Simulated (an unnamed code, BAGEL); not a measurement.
# What HF and PBE0-DH cost for C2H5OSi

C2H5OSi has 9 atoms, and is taken here with a charge of −1 and with spin multiplicity 1. A run at the PBE0-DH/def2-TZVPD level (202 basis functions) needed 32 s in the unnamed code, on 4 threads of an Arm Neoverse V2. Every run below took under a minute.

Neighbour distances include: Si–O 1.65 Å, Si–C 1.84 Å, C–C 1.34 Å, Si–H 1.49 Å. Single point with forces, run with the unnamed code. Settings: def2-TZVPD (202 functions). PBE0-DH (8 frozen orbitals) took 32 s on 4 threads of an Arm Neoverse V2. Result: energy −443.67645 hartree.

Another geometry was used too. Neighbour distances include: Si–O 1.70 Å, Si–C 1.86 Å, C–C 1.34 Å, Si–H 1.52 Å. Single point, computed with BAGEL 1.2.2. Settings: cc-pVQZ (374 functions); density fitting with qzvpp-jkfit. HF took 11 s on 1 thread of an Arm Neoverse V1. Result: energy −442.50897 hartree, HOMO–LUMO gap 8.40 eV.

The PBE0-DH/def2-TZVPD run was launched with `dft run in.yaml --threads 4 --pin off --events-out ev --progress --plain --max-ram 10444MiB`.

Each time is the wall time of a single run on a host shared with other jobs, which makes it rough. The times of the unnamed code are those of a development build of December 2026. Unless noted, its times include a search for a lower state from other starts. The results hold for the settings shown, and need not be converged.
